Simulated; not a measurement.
How long does CCSD(T) take for C3H7BOS?

C3H7BOS (SMILES C=COBSC) has 13 atoms, and is taken here as neutral and with spin multiplicity 1. A run at the CCSD(T)/def2-SVP level (123 basis functions) took 24 s, on 2 threads of an Intel Xeon at 2.7 GHz.

Neighbour distances include: C–S 1.83 Å, B–S 1.81 Å, C–O 1.37 Å, B–O 1.36 Å. Single points, computed with an electronic-structure code. Each run used 2 threads of an Intel Xeon at 2.7 GHz.

Method   Basis                       Energy (hartree)  Correlation energy (hartree)  Wall time  Notes
MP2      def2-TZVPP (295 functions)  −615.90203        −1.00568                      14 s       10 frozen orbitals
CCSD(T)  def2-SVP (123 functions)    −615.40486        −0.89548                      24 s       10 frozen orbitals

No cost ratio is given, since the runs differ in settings.

Another geometry was used too. Neighbour distances include: C–S 1.82 Å, B–S 1.81 Å, C–O 1.36 Å, B–O 1.33 Å. Single point, computed with an electronic-structure code. Settings: def2-SVP (123 functions); no search from other starts. r²SCAN-D4 took 2.6 s on 2 threads of an Intel Xeon at 2.7 GHz. Result: energy −616.39124 hartree.

The CCSD(T)/def2-SVP run was launched with:
    dft run input.yaml --threads 2 --pin off --max-ram 4350MiB --events-out events.jsonl --progress --plain --runs-dir runs

Each time is the wall time of a single run on a host shared with other jobs, which makes it rough. The times of the program are those of a development build of December 2026. Unless noted, its times include a search for a lower state from other starts. The results hold for the settings shown, and need not be converged.
